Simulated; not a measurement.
# CH4BNSi at 6 levels of theory: results, times and hardware

CH4BNSi has 8 atoms, and is taken here as neutral and with spin multiplicity 1. A run at the CCSD(T)/def2-TZVPP level (191 basis functions) finished in 43 s, on 2 threads of an Arm Neoverse V2. Every run below took under a minute.

Neighbour distances include: Si–C 1.86 Å, C–N 1.28 Å, B–N 1.51 Å, B–C 1.63 Å. Single points, run with an electronic-structure code. Settings: def2-TZVPP (191 functions). Hardware for each run: 2 threads of an Arm Neoverse V2.

| Method | Energy (hartree) | Correlation energy (hartree) | HOMO–LUMO gap (eV) | Wall time | Notes |
| --- | --- | --- | --- | --- | --- |
| PBE-D4 | −409.19935 | – | – | 2.3 s |  |
| r²SCAN-D4 | −409.40446 | – | – | 4.7 s |  |
| B3LYP-D4 | −409.54417 | – | – | 2.8 s |  |
| PBE0-D4 | −409.23679 | – | 2.77 | 2.8 s |  |
| ωB97M-V | −409.43846 | – | – | 8.5 s |  |
| CCSD(T) | −408.79754 | −0.62126 | – | 43 s | 8 frozen orbitals |

On like hardware and at like settings, r²SCAN-D4 took about 2.1 times as long as PBE-D4, ωB97M-V about 3.8 times and CCSD(T) about 19 times.

The CCSD(T) run was launched with `dft run in.yaml --threads 2 --pin off --events-out ev --progress --plain --max-ram 4352MiB`.

Each time is the wall time of a single run on a host shared with other jobs, which makes it rough. The times of the program are those of a development build of December 2026. Unless noted, its times include a search for a lower state from other starts. Results belong to these settings; their convergence is not shown here.
